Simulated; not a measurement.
The cost of calculations on AgTlTe2

The system is a crystal of composition AgTlTe2. A run at the HSE06 level (4 atoms, 4×4×4 k mesh) needed 5.0 min, on 2 threads of an Arm Neoverse V1.

Cell: 4 atoms, space group R3m, edges of 7.990 Å, angles of 33.9°, 35.31 Å³ per atom. Single points with forces and stress, computed with an electronic-structure code. Settings: no spin polarisation. Each one ran with 2 threads of an Arm Neoverse V1.

Method  Basis        k mesh  Gap (eV)  Pressure (GPa)  Largest force (eV/Å)  Wall time  Notes
PBE     PAW, 420 eV  6×6×6   none      1.1             0.176                 21 s       also bands on a path
r²SCAN  PAW, 500 eV  6×6×6   none      0.0             0.002                 26 s       also bands on a path
HSE06   PAW, 420 eV  4×4×4   none      −0.1            0.269                 5.0 min    also bands on a path
PBE0    PAW, 420 eV  4×4×4   none      −0.2            0.423                 6.1 min    also fields on a grid

No ratio to PBE is drawn for r²SCAN, HSE06 or PBE0, since the runs differ in settings.

The starting cell is the same as above. Relaxation of cell and atoms, run with an electronic-structure code. Settings: plane waves to 420 eV with PAW; a 4×4×4 k mesh; no spin polarisation. HSE06 took 14 min on 2 threads of an Arm Neoverse V1. Result: relaxed volume 35.47 Å³/atom, no gap.

Starting cell: 4 atoms, space group R3m, edges of 8.080 Å, angles of 33.8°, 36.38 Å³ per atom. Relaxations of cell and atoms, computed with an electronic-structure code. Settings: a 6×6×6 k mesh; no spin polarisation. Each one ran with 2 threads of an Arm Neoverse V1.

Method  Basis        Relaxed volume (Å³/atom)  Gap (eV)  Wall time
PBEsol  PAW, 420 eV  34.04                     none      60 s
r²SCAN  PAW, 500 eV  35.31                     none      82 s

No cost ratio is given, since the runs differ in settings.

The HSE06 (single point) run was launched with:
    dft run input.yaml --threads 2 --pin off --max-ram 2211MiB --backend cpu --events-out ev --progress --plain --runs-dir out

Each time is the wall time of a single run on a shared host, where other jobs can slow it. The program was a development build of December 2026, and later builds may differ in speed. The results hold for the settings shown, and need not be converged.
